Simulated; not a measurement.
How long does HSE06 take for Hf31RuO64?

The system is a supercell of composition Hf31RuO64 with a charge of +1 per cell. A run at the HSE06 level (96 atoms, 1×1×1 k mesh) finished in 85 s, on one NVIDIA H100 GPU and 4 threads of an AMD EPYC 7R13 (Zen 3), building on an earlier run. Every run below took under five minutes.

Cell: 96 atoms, edges of 10.323, 10.425 and 10.705 Å, angles of 90°, 99.7° and 90°, 11.83 Å³ per atom. Single points with forces, computed with an electronic-structure code. Settings: a 1×1×1 k mesh; spin-polarised; total moment held. Each run used one NVIDIA H100 GPU and 4 threads of an AMD EPYC 7R13 (Zen 3).

Method  Basis                         Gap (eV)  Largest force (eV/Å)  Net moment (μB)  Wall time  Notes
PBE     PAW (an earlier set), 420 eV  1.01      0.029                 3.00             4.6 s      started from an earlier run
r²SCAN  PAW (an earlier set), 500 eV  1.49      0.168                 3.00             8.3 s
HSE06   PAW (an earlier set), 420 eV  2.47      0.677                 3.00             85 s       started from an earlier run; also populations, field gradients and analysis of states

No ratio to PBE is drawn for r²SCAN or HSE06, since the runs differ in settings. From PBE to HSE06 the gap goes from 1.01 to 2.47 eV.

Times are wall-clock times, each measured once on a host shared with other jobs, which makes it rough. Other jobs may have used the GPU too. The times of the program are those of a development build of December 2026. With spin, its times can include a search for a lower state. Gaps lie between the cell's highest filled and lowest empty level on the k mesh. The results hold for the settings shown, and need not be converged.
